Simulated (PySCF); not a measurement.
# C2H7BF2Si at 5 levels of theory: results, times and hardware

C2H7BF2Si (SMILES CC([SiH3])B(F)F) has 13 atoms, and is taken here as neutral and with spin multiplicity 1. An NMR calculation at the B3LYP/pcSseg-1 level (144 basis functions) finished in 11 s in PySCF, on 1 thread of an Arm Neoverse V1. Every run below took under a minute.

Neighbour distances include: Si–C 1.90 Å, B–F 1.32 Å, C–C 1.53 Å, B–C 1.55 Å. NMR calculations, computed with PySCF 2.14.0 (with in-house routines). Settings: pcSseg-1 (144 functions); density fitting. Each one ran with 1 thread of an Arm Neoverse V1.

| Method | Mean C shielding (ppm) | Mean H shielding (ppm) | HOMO–LUMO gap (eV) | Wall time |
| --- | --- | --- | --- | --- |
| KT3 | 173.4 | 29.07 | 6.68 | 18 s |
| PBE | 171.3 | 28.86 | 6.51 | 20 s |
| B3LYP | 171.1 | 29.13 | 8.35 | 11 s |
| CAM-B3LYP | 175.6 | 29.09 | 11.27 | 15 s |
| PBE0 | 177.2 | 28.97 | 8.80 | 11 s |

At the same numerical settings on the same kind of machine, PBE0 took about 0.54 times as long as PBE. A ratio under one can come from fewer iterations or a quieter host. No ratio to PBE is drawn for B3LYP or CAM-B3LYP, because of possibly different loads on the hosts.

Times are wall-clock times, each measured once on a host shared with other jobs, which makes it rough. Results belong to these settings; their convergence is not shown here.
